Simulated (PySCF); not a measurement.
# The cost of calculations on C5H9N

C5H9N (SMILES CC=CN=CC) has 15 atoms, and is taken here as neutral and with spin multiplicity 1. A TDDFT calculation at the PBE0/def2-SVPD level (192 basis functions) finished in 20 s in PySCF, on 1 thread of an Arm Neoverse V1. Every run below took under a minute.

Neighbour distances: C–N 1.26 to 1.38 Å, C–C 1.33 to 1.49 Å, C–H 1.08 to 1.10 Å. TDDFT calculations with polarisability, computed with PySCF 2.14.0 (with in-house routines). Settings: def2-SVPD (192 functions); density fitting. Each one ran with 1 thread of an Arm Neoverse V1.

| Method | Lowest singlet excitation (eV) | HOMO–LUMO gap (eV) | Wall time | Notes |
| --- | --- | --- | --- | --- |
| HCTH407 | 4.32 | 4.01 | 27 s | 3 singlets and 5 triplets; Tamm–Dancoff |
| PBE0 | 4.71 | 5.95 | 20 s | 6 singlets and 2 triplets |

No ratio is drawn from the two times, since the runs differ in settings.

Times are wall-clock times, each measured once on a host shared with other jobs, which makes it rough. Results belong to these settings; their convergence is not shown here.
